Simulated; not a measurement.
# Timings for CuSiNHO: r²SCAN, CCSD(T) and more

CuSiNHO (SMILES O[Si]#[N+][Cu]) has 5 atoms, and is taken here with a charge of +1 and with spin multiplicity 1. A run at the CCSD(T)/def2-TZVP level (150 basis functions) needed 4.1 min, on 1 thread of an AMD EPYC (Zen 3).

Neighbour distances: Cu–N 1.95 Å, Si–O 1.55 Å, Si–N 1.57 Å, O–H 0.96 Å. Single points, computed with an electronic-structure code. Each one ran with 1 thread of an AMD EPYC (Zen 3).

| Method | Basis | Energy (hartree) | HOMO–LUMO gap (eV) | Wall time | Notes |
| --- | --- | --- | --- | --- | --- |
| r²SCAN-D4 | def2-SVP (82 functions) | −2059.74740 | 1.86 | 4.5 s | no search from other starts |
| HF | STO-3G (38 functions) | −2033.82571 | – | 13 s |  |

No cost ratio is given, since the runs differ in settings.

Another geometry was used too. Neighbour distances: Cu–N 1.83 Å, Si–O 1.59 Å, Si–N 1.56 Å, O–H 0.97 Å. Single point, run with an electronic-structure code. Settings: def2-TZVP (150 functions). CCSD(T) (12 frozen orbitals) took 4.1 min on 1 thread of an AMD EPYC (Zen 3). Result: energy −2058.71350 hartree, correlation energy −1.15503 hartree.

The CCSD(T)/def2-TZVP run was launched with `dft run input.yaml --threads 1 --pin off --max-ram 2610MiB --events-out events.jsonl --progress --plain --runs-dir runs`.

Times are wall-clock times, each measured once on a host shared with other jobs, which makes it rough. The times of the program are those of a development build of December 2026. Unless noted, its times include a search for a lower state from other starts. The results hold for the settings shown, and need not be converged.
